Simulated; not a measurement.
The cost of calculations on C2H5B3ClN3

C2H5B3ClN3 (SMILES C#CN1BNBNB1Cl) has 14 atoms, and is taken here as neutral and with spin multiplicity 1. A run at the CCSD(T)/def2-SVP level (155 basis functions) took 1.9 min, on 2 threads of an Intel Xeon at 2.5 GHz (Skylake/Cascade Lake). Every run below took under five minutes.

Neighbour distances include: B–Cl 1.77 Å, C–N 1.36 Å, C–C 1.21 Å, B–N 1.42 to 1.46 Å. Single points, run with an electronic-structure code. Each one ran with 2 threads of an Intel Xeon at 2.5 GHz (Skylake/Cascade Lake).

Method   Basis                       Energy (hartree)  Correlation energy (hartree)  Wall time  Notes
MP2      def2-TZVPP (360 functions)  −777.28515        −1.37291                      45 s       13 frozen orbitals
CCSD(T)  def2-SVP (155 functions)    −776.60768        −1.20067                      1.9 min    13 frozen orbitals

No cost ratio is given, since the runs differ in settings.

Another geometry was used too. Neighbour distances include: B–Cl 1.75 Å, C–N 1.35 Å, C–C 1.20 Å, B–N 1.41 to 1.43 Å. Single point, run with an electronic-structure code. Settings: def2-SVP (155 functions); no search from other starts. r²SCAN-D4 took 6.9 s on 2 threads of an Intel Xeon at 2.5 GHz (Skylake/Cascade Lake). Result: energy −777.85286 hartree, HOMO–LUMO gap 5.18 eV.

The CCSD(T)/def2-SVP run was launched with:
    dft run input.yaml --threads 2 --pin off --max-ram 5220MiB --events-out events.jsonl --progress --plain --runs-dir runs

Each time is the wall time of a single run on a shared host, where other jobs can slow it. The times of the program are those of a development build of December 2026. Unless noted, its times include a search for a lower state from other starts. The results hold for the settings shown, and need not be converged.
